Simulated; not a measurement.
CH3AuOSi at 3 levels of theory: results, times and hardware

CH3AuOSi has 7 atoms, and is taken here with a charge of −1 and with spin multiplicity 2. A run at the PBE0-D4/def2-TZVPD level (190 basis functions) needed 32 s, on 4 threads of an Intel Xeon Platinum 8488C (Sapphire Rapids), building on an earlier run.

Neighbour distances: Au–Si 2.40 Å, Au–C 2.02 Å, C–O 1.15 Å, Si–H 1.51 Å. Single points, computed with an electronic-structure code. Settings: def2-TZVPD (190 functions); unrestricted; no search from other starts; core potential; started from an earlier run. Each one ran with 4 threads of an Intel Xeon Platinum 8488C (Sapphire Rapids).

Method     Energy (hartree)  Wall time
PBE-D4     −540.24299        12 s
r²SCAN-D4  −540.44758        22 s
PBE0-D4    −540.21593        32 s

No ratio to PBE-D4 is drawn for r²SCAN-D4 or PBE0-D4, because of a start from an earlier run. The highest filled level lies above zero in at least one run, where the extra charge is then held only by the finite basis.

The PBE0-D4 run was launched with:
    dft run in.yaml --threads 4 --pin off --events-out ev --progress --plain --max-ram 3916MiB

Times are wall-clock times, each measured once on a shared host, where other jobs can slow it. The times of the program are those of a development build of December 2026. The results hold for the settings shown, and need not be converged.
